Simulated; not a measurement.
# C2H5BS at 11 levels of theory: results, times and hardware

C2H5BS (SMILES B1CSC1) has 9 atoms, and is taken here as neutral and with spin multiplicity 1. A run at the CCSD(T)/def2-TZVPP level (205 basis functions) finished in 63 s, on 2 threads of an Arm Neoverse V2. Every run below took under five minutes.

Neighbour distances: C–S 1.83 Å, B–C 1.57 Å, C–H 1.09 Å, B–H 1.20 Å. Single points, run with an electronic-structure code. Each one ran with 2 threads of an Arm Neoverse V2.

| Method | Basis | Energy (hartree) | Correlation energy (hartree) | HOMO–LUMO gap (eV) | Dipole (D) | Wall time | Notes |
| --- | --- | --- | --- | --- | --- | --- | --- |
| LDA | def2-TZVPP (205 functions) | −499.87171 | – | 2.51 | – | 1.4 s |  |
| BLYP-D4 | def2-TZVPP (205 functions) | −502.22861 | – | 2.67 | – | 2.4 s |  |
| B97M-V | def2-TZVPP (205 functions) | −502.19032 | – | 3.36 | – | 8.5 s |  |
| r²SCAN-D4 | def2-TZVPP (205 functions) | −502.18201 | – | 3.29 | 1.54 | 4.4 s | also forces |
| HSE06-D4 | def2-TZVPP (205 functions) | −501.99607 | – | 4.13 | – | 2.5 s |  |
| PBE0-D4 | def2-TZVPP (205 functions) | −502.01069 | – | 4.92 | – | 2.4 s |  |
| r²SCANh-D4 | def2-TZVPP (205 functions) | −502.17756 | – | 4.09 | – | 4.4 s |  |
| B2PLYP | def2-TZVPP (205 functions) | −502.04555 | – | – | – | 4.5 s | 8 frozen orbitals |
| MP2 | def2-QZVPP (391 functions) | −501.54151 | −0.64887 | – | – | 20 s | 8 frozen orbitals |
| RPA@PBE | def2-TZVPP (205 functions) | −501.87032 | −1.03454 | – | – | 5.5 s | 8 frozen orbitals |
| CCSD(T) | def2-TZVPP (205 functions) | −501.55524 | −0.67863 | – | – | 63 s | 8 frozen orbitals |

At the same numerical settings on the same kind of machine, B2PLYP/def2-TZVPP took about 3.1 times as long as LDA/def2-TZVPP, RPA@PBE/def2-TZVPP about 3.8 times and CCSD(T)/def2-TZVPP about 43 times. No ratio to LDA/def2-TZVPP is drawn for r²SCAN-D4/def2-TZVPP or MP2/def2-QZVPP, since the runs differ in settings.

The CCSD(T)/def2-TZVPP run was launched with `dft run in.yaml --threads 2 --pin off --events-out ev --progress --plain --max-ram 4352MiB`.

Each time is the wall time of a single run on a host shared with other jobs, which makes it rough. The program was a development build of December 2026, and later builds may differ in speed. Unless noted, its times include a search for a lower state from other starts. Results belong to these settings; their convergence is not shown here.
